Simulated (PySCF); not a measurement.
# What PBE and PBE0 cost for C7H9BO2S

C7H9BO2S (SMILES B1OCCC(c2cccs2)O1) has 20 atoms, and is taken here as neutral and with spin multiplicity 1. An NMR calculation at the PBE0/pcSseg-1 level (239 basis functions) finished in 72 s in PySCF, on 1 thread of an Arm Neoverse V1.

Neighbour distances include: C–S 1.72 to 1.73 Å, C–O 1.41 Å, B–O 1.36 Å, C–C 1.37 to 1.53 Å. NMR calculations, run with PySCF 2.14.0 (with in-house routines). Settings: density fitting. Hardware for each run: 1 thread of an Arm Neoverse V1.
- PBE (pcSseg-2, 529 functions): 5.3 min; mean C shielding 73.7 ppm, mean H shielding 26.25 ppm, HOMO–LUMO gap 4.28 eV
- PBE0 (pcSseg-1, 239 functions; continuum solvent, chloroform; also field gradients): 72 s; mean C shielding 81.5 ppm, mean H shielding 26.40 ppm, HOMO–LUMO gap 6.25 eV

No ratio is drawn from the two times, since the runs differ in settings.

Times are wall-clock times, each measured once on a shared host, where other jobs can slow it. Results belong to these settings; their convergence is not shown here.
